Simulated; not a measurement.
# What PBE and CCSD(T) cost for CH4AlBN

CH4AlBN has 8 atoms, and is taken here with a charge of +1 and with spin multiplicity 1. A run at the CCSD(T)/def2-TZVPP level (191 basis functions) took 30 s, on 2 threads of an Arm Neoverse V2. Every run below took under a minute.

Neighbour distances include: Al–N 1.97 Å, Al–B 2.12 Å, C–N 1.29 Å, B–C 1.60 Å. Single points, run with an electronic-structure code. Settings: def2-TZVPP (191 functions). Hardware for each run: 2 threads of an Arm Neoverse V2.
- PBE-D4: 1.8 s; energy −361.99034 hartree
- r²SCAN-D4: 3.6 s; energy −362.18382 hartree
- B3LYP-D4: 2.6 s; energy −362.32525 hartree
- PBE0-D4: 2.2 s; energy −362.02640 hartree, HOMO–LUMO gap 4.23 eV
- ωB97M-V: 7.5 s; energy −362.22171 hartree
- CCSD(T) (8 frozen orbitals): 30 s; energy −361.58955 hartree, correlation energy −0.55696 hartree

On like hardware and at like settings, r²SCAN-D4 took about 2.1 times as long as PBE-D4, ωB97M-V about 4.3 times and CCSD(T) about 17 times.

The CCSD(T) run was launched with `dft run in.yaml --threads 2 --pin off --events-out ev --progress --plain --max-ram 4352MiB`.

Each time is the wall time of a single run on a host shared with other jobs, which makes it rough. The times of the program are those of a development build of December 2026. Unless noted, its times include a search for a lower state from other starts. The results hold for the settings shown, and need not be converged.
